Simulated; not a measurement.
The cost of calculations on Sn3GeO4

The system is a crystal of composition Sn3GeO4. A run at the r²SCAN level (8 atoms, 8×8×4 k mesh) needed 2.9 min, on 1 thread of an Arm Neoverse V2, building on an earlier run.

Cell: 8 atoms, space group P4mm, edges of 3.811, 3.811 and 9.898 Å, angles of 90°, 17.97 Å³ per atom. Single points, computed with an electronic-structure code. Settings: no spin polarisation. Each one ran with 1 thread of an Arm Neoverse V2.

Method  Basis        k mesh  Gap (eV)  Pressure (GPa)  Largest force (eV/Å)  Wall time  Notes
PBE     PAW, 420 eV  4×4×2   0.92      0.1             0.014                 7.0 s      also forces and stress
r²SCAN  PAW, 500 eV  8×8×4   1.02      –               –                     2.9 min    started from an earlier run; also bands on a path

No cost ratio is given, since the runs differ in settings.

The r²SCAN run was launched with:
    dft run input.yaml --threads 1 --pin off --max-ram 2560MiB --backend cpu --events-out ev --progress --plain --runs-dir out

Each time is the wall time of a single run on a shared host, where other jobs can slow it. The program was a development build of December 2026, and later builds may differ in speed. Gaps are read on the k mesh, which can miss the band edges. The results hold for the settings shown, and need not be converged.
